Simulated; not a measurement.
# C5H3BrOSe: results and run times by method

C5H3BrOSe (SMILES O=Cc1c[se]c(Br)c1) has 11 atoms, and is taken here as neutral and with spin multiplicity 1. A run at the CCSD(T)/def2-SVP level (163 basis functions) finished in 1.7 min, on 4 threads of an Arm Neoverse V1. Every run below took under five minutes.

Neighbour distances include: C–Br 1.88 Å, C–Se 1.86 to 1.89 Å, C–O 1.21 Å, C–C 1.37 to 1.48 Å. Single points, computed with an electronic-structure code. Hardware for each run: 4 threads of an Arm Neoverse V1.
- MP2 (def2-TZVPP, 324 functions; 24 frozen orbitals): 18 s; energy −5239.82533 hartree, correlation energy −1.56102 hartree
- CCSD(T) (def2-SVP, 163 functions; 24 frozen orbitals): 1.7 min; energy −5238.71043 hartree, correlation energy −1.36432 hartree

No cost ratio is given, since the runs differ in settings.

Another geometry was used too. Neighbour distances include: C–Br 1.88 Å, C–Se 1.84 to 1.88 Å, C–O 1.20 Å, C–C 1.35 to 1.46 Å. Single point, run with an electronic-structure code. Settings: def2-SVP (163 functions); no search from other starts. r²SCAN-D4 took 2.9 s on 4 threads of an Arm Neoverse V1. Result: energy −5242.28012 hartree.

The CCSD(T)/def2-SVP run was launched with `dft run input.yaml --threads 4 --pin off --max-ram 7830MiB --events-out events.jsonl --progress --plain --runs-dir runs`.

Times are wall-clock times, each measured once on a shared host, where other jobs can slow it. The program was a development build of December 2026, and later builds may differ in speed. Unless noted, its times include a search for a lower state from other starts. Results belong to these settings; their convergence is not shown here.
